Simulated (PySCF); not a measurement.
# What BLYP and PBE0 cost for C8H10

C8H10 (SMILES CC1=CC2(C)C=CC12) has 18 atoms, and is taken here as neutral and with spin multiplicity 1. An NMR calculation at the PBE0/pcSseg-1 level (186 basis functions) took 27 s in PySCF, on 1 thread of an Arm Neoverse V1. Every run below took under five minutes.

Neighbour distances: C–C 1.33 to 1.56 Å, C–H 1.07 to 1.09 Å. NMR calculations, run with PySCF 2.14.0 (with in-house routines). Settings: density fitting. Each one ran with 1 thread of an Arm Neoverse V1.
- BLYP (ANO-RCC-VDZP, 162 functions): 2.6 min; mean C shielding 91.5 ppm, mean H shielding 28.40 ppm, HOMO–LUMO gap 4.35 eV
- PBE0 (pcSseg-1, 186 functions; also field gradients): 27 s; mean C shielding 90.6 ppm, mean H shielding 28.33 ppm, HOMO–LUMO gap 6.46 eV

No ratio is drawn from the two times, since the runs differ in settings.

Times are wall-clock times, each measured once on a host shared with other jobs, which makes it rough. The results hold for the settings shown, and need not be converged.
